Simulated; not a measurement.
# What r²SCAN and CCSD(T) cost for CH5B3

CH5B3 (SMILES [BH+]B[B]C) has 9 atoms, and is taken here with a charge of +1 and with spin multiplicity 2. A run at the CCSD(T)/def2-SVP level (81 basis functions) took 19 s, on 1 thread of an Arm Neoverse N1.

Neighbour distances: B–C 1.49 Å, B–B 1.58 to 1.61 Å, C–H 1.10 Å, B–H 1.18 to 1.20 Å. Single points, run with an electronic-structure code. Settings: unrestricted. Each run used 1 thread of an Arm Neoverse N1.

| Method | Basis | Energy (hartree) | Correlation energy (hartree) | Wall time | Notes |
| --- | --- | --- | --- | --- | --- |
| PBE0 | def2-TZVPD (193 functions) | −115.13835 | – | 19 s | also forces |
| MP2 | def2-TZVPP (194 functions) | −114.92442 | −0.40622 | 12 s | 4 frozen orbitals |
| CCSD(T) | def2-SVP (81 functions) | −114.79073 | −0.40188 | 19 s | 4 frozen orbitals |

No ratio to PBE0/def2-TZVPD is drawn for MP2/def2-TZVPP or CCSD(T)/def2-SVP, since the runs differ in settings.

Another geometry was used too. Neighbour distances: B–C 1.48 Å, B–B 1.53 to 1.56 Å, C–H 1.10 Å, B–H 1.15 to 1.19 Å. Single point, computed with an electronic-structure code. Settings: def2-SVP (81 functions); unrestricted; no search from other starts. r²SCAN-D4 took 5.7 s on 1 thread of an Arm Neoverse N1. Result: energy −115.08920 hartree.

The CCSD(T)/def2-SVP run was launched with `dft run input.yaml --threads 1 --pin off --max-ram 2610MiB --events-out events.jsonl --progress --plain --runs-dir runs`.

Times are wall-clock times, each measured once on a host shared with other jobs, which makes it rough. The program was a development build of December 2026, and later builds may differ in speed. Unless noted, its times include a search for a lower state from other starts. The results hold for the settings shown, and need not be converged.
